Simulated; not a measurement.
# C4H5BO2 at 3 levels of theory: results, times and hardware

C4H5BO2 (SMILES Bc1ccc(O)o1) has 12 atoms, and is taken here as neutral and with spin multiplicity 1. A run at the CCSD(T)/def2-SVP level (123 basis functions) needed 58 s, on 2 threads of an Intel Xeon at 2.5 GHz (Skylake/Cascade Lake). Every run below took under a minute.

Neighbour distances include: C–O 1.31 to 1.40 Å, C–C 1.38 to 1.41 Å, B–C 1.50 Å, O–H 0.96 Å. Single points, computed with an electronic-structure code. Each one ran with 2 threads of an Intel Xeon at 2.5 GHz (Skylake/Cascade Lake).
- MP2 (def2-TZVPP, 287 functions; 7 frozen orbitals): 36 s; energy −330.07703 hartree, correlation energy −1.18928 hartree
- CCSD(T) (def2-SVP, 123 functions; 7 frozen orbitals): 58 s; energy −329.54255 hartree, correlation energy −1.03578 hartree

No cost ratio is given, since the runs differ in settings.

Another geometry was used too. Neighbour distances include: C–O 1.32 to 1.38 Å, C–C 1.38 to 1.40 Å, B–C 1.51 Å, O–H 0.96 Å. Single point, computed with an electronic-structure code. Settings: def2-SVP (123 functions); no search from other starts. r²SCAN-D4 took 6.2 s on 2 threads of an Intel Xeon at 2.5 GHz (Skylake/Cascade Lake). Result: energy −330.26930 hartree, HOMO–LUMO gap 3.61 eV.

The CCSD(T)/def2-SVP run was launched with `dft run input.yaml --threads 2 --pin off --max-ram 5220MiB --events-out events.jsonl --progress --plain --runs-dir runs`.

Each time is the wall time of a single run on a shared host, where other jobs can slow it. The times of the program are those of a development build of December 2026. Unless noted, its times include a search for a lower state from other starts. The results hold for the settings shown, and need not be converged.
